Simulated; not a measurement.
# Timings for MoPbO4: PBEsol and r²SCAN

The system is a crystal of composition MoPbO4. A relaxation of cell and atoms at the r²SCAN+rVV10 level (6 atoms, 6×8×4 k mesh) finished in 2.2 min, on 2 threads of an Arm Neoverse V2. Every run below took under five minutes.

Starting cell: 6 atoms, space group P2/m, edges of 4.833, 3.079 and 6.217 Å, angles of 90°, 102.2° and 90°, 15.07 Å³ per atom. Relaxation of cell and atoms, computed with an electronic-structure code. Settings: plane waves to 500 eV with PAW; a 6×8×4 k mesh; no spin polarisation. r²SCAN+rVV10 took 2.2 min on 2 threads of an Arm Neoverse V2. Result: relaxed volume 13.86 Å³/atom, gap 0.54 eV.

Starting cell: 6 atoms, space group P1, edges of 5.370, 3.099 and 5.222 Å, angles of 90.4°, 89.4° and 89°, 14.48 Å³ per atom. Relaxation of cell and atoms, computed with an electronic-structure code. Settings: plane waves to 420 eV with PAW; a 4×6×4 k mesh; no spin polarisation. PBEsol took 3.8 min on 2 threads of an Arm Neoverse V2. Result: relaxed volume 17.15 Å³/atom, gap 2.84 eV.

The r²SCAN+rVV10 run was launched with `dft run input.yaml --threads 2 --pin off --max-ram 2211MiB --backend cpu --events-out ev --progress --plain --runs-dir out`.

Times are wall-clock times, each measured once on a shared host, where other jobs can slow it. The program was a development build of December 2026, and later builds may differ in speed. Gaps are read on the k mesh, which can miss the band edges. Results belong to these settings; their convergence is not shown here.
